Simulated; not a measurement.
# BH2OF at 2 levels of theory: results, times and hardware

BH2OF (SMILES OBF) has 5 atoms, and is taken here as neutral and with spin multiplicity 3, which need not be its ground state. A run at the PBE0/def2-TZVPD level (135 basis functions) needed 26 s, on 1 thread of an Intel Xeon at 2.5 GHz (Skylake/Cascade Lake).

Neighbour distances: B–F 1.33 Å, B–O 1.34 Å, O–H 0.97 Å, B–H 1.20 Å. Single point, computed with an electronic-structure code. Settings: def2-TZVPD (135 functions); unrestricted. PBE0 took 26 s on 1 thread of an Intel Xeon at 2.5 GHz (Skylake/Cascade Lake). Result: energy −200.81198 hartree.

Another geometry was used too. Neighbour distances: B–F 1.33 Å, B–O 1.32 Å, O–H 0.96 Å, B–H 1.17 Å. Single point, computed with an electronic-structure code. Settings: def2-SVP (52 functions); unrestricted; no search from other starts. r²SCAN-D4 took 4.2 s on 1 thread of an Intel Xeon at 2.5 GHz (Skylake/Cascade Lake). Result: energy −200.67584 hartree.

The PBE0/def2-TZVPD run was launched with `dft run input.yaml --threads 1 --pin off --max-ram 2610MiB --events-out events.jsonl --progress --plain --runs-dir runs`.

Times are wall-clock times, each measured once on a shared host, where other jobs can slow it. The times of the program are those of a development build of December 2026. Unless noted, its times include a search for a lower state from other starts. Results belong to these settings; their convergence is not shown here.
